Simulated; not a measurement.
# Timings for CH5AlFNO: PBE and B3LYP

CH5AlFNO (SMILES NC(F)[O][AlH2]) has 10 atoms, and is taken here as neutral and with spin multiplicity 1. A geometry optimisation at the B3LYP-D4/def2-SVP level (99 basis functions) finished in 3.3 min, on 2 threads of an Intel Xeon at 2.5 GHz (Skylake/Cascade Lake). Every run below took under five minutes.

Neighbour distances at the start include: Al–O 1.87 Å, C–F 1.37 Å, C–O 1.44 Å, C–N 1.48 Å. Geometry optimisations, run with an electronic-structure code. Settings: def2-SVP (99 functions).

| Method | Energy (hartree) | Dipole (D) | Wall time | Hardware |
| --- | --- | --- | --- | --- |
| PBE-D4 | −512.76132 | 8.03 | 35 s | 4 threads, Arm Neoverse V1 |
| B3LYP-D4 | −513.22379 | 8.21 | 3.3 min | 2 threads, Intel Xeon at 2.5 GHz (Skylake/Cascade Lake) |

No ratio is drawn from the two times, since the runs differ in hardware and settings.

The B3LYP-D4 run was launched with `dft run input.yaml --threads 2 --pin off --max-ram 3072MiB --backend cpu --events-out ev --progress --plain --runs-dir out`.

Each time is the wall time of a single run on a host shared with other jobs, which makes it rough. The program was a development build of December 2026, and later builds may differ in speed. Unless noted, its times include a search for a lower state from other starts. Results belong to these settings; their convergence is not shown here.
